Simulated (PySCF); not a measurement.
# C5H7N5: results and run times by method

C5H7N5 (SMILES [H]N=Cc1nc(C=NC)n[nH]1) has 17 atoms, and is taken here as neutral and with spin multiplicity 1. An NMR calculation at the PBE0/pcSseg-1 level (205 basis functions) took 30 s in PySCF, on 1 thread of an Arm Neoverse V1. Every run below took under five minutes.

Neighbour distances include: N–N 1.32 Å, C–N 1.26 to 1.43 Å, C–C 1.47 Å, N–H 1.01 to 1.03 Å. TDDFT calculation with polarisability, run with PySCF 2.14.0 (with in-house routines). Settings: def2-SVPD (256 functions); density fitting; continuum solvent, chloroform. CAM-B3LYP (6 singlets) took 66 s on 1 thread of an Arm Neoverse V1. Result: lowest singlet excitation 4.60 eV, HOMO–LUMO gap 8.12 eV.

The geometry is the same as above. NMR calculation, run with PySCF 2.14.0 (with in-house routines). Settings: pcSseg-1 (205 functions); density fitting; continuum solvent, chloroform. PBE0 took 30 s on 1 thread of an Arm Neoverse V1. Result: mean C shielding 46.2 ppm, mean H shielding 24.08 ppm, HOMO–LUMO gap 5.82 eV.

Times are wall-clock times, each measured once on a shared host, where other jobs can slow it. The results hold for the settings shown, and need not be converged.
